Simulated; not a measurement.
# How long does r²SCAN take for C5H7BF2O?

C5H7BF2O (SMILES O=CC1CC(B(F)F)C1) has 16 atoms, and is taken here as neutral and with spin multiplicity 1. A run at the r²SCAN-D4/def2-SVP level (161 basis functions) finished in 2.4 s, on 4 threads of an Arm Neoverse V1. Every run below took under ten seconds.

Neighbour distances include: C–O 1.20 Å, B–F 1.32 Å, C–C 1.50 to 1.55 Å, B–C 1.58 Å. Single points, computed with an electronic-structure code. Hardware for each run: 4 threads of an Arm Neoverse V1.

| Method | Basis | Energy (hartree) | Wall time | Notes |
| --- | --- | --- | --- | --- |
| r²SCAN-D4 | def2-SVP (161 functions) | −493.96761 | 2.4 s | no search from other starts |
| HF | STO-3G (52 functions) | −485.49643 | 0.26 s |  |

No cost ratio is given, since the runs differ in settings.

The r²SCAN-D4/def2-SVP run was launched with `dft run input.yaml --threads 4 --pin off --max-ram 7830MiB --events-out events.jsonl --progress --plain --runs-dir runs`.

Times are wall-clock times, each measured once on a shared host, where other jobs can slow it. The times of the program are those of a development build of December 2026. Unless noted, its times include a search for a lower state from other starts. Results belong to these settings; their convergence is not shown here.
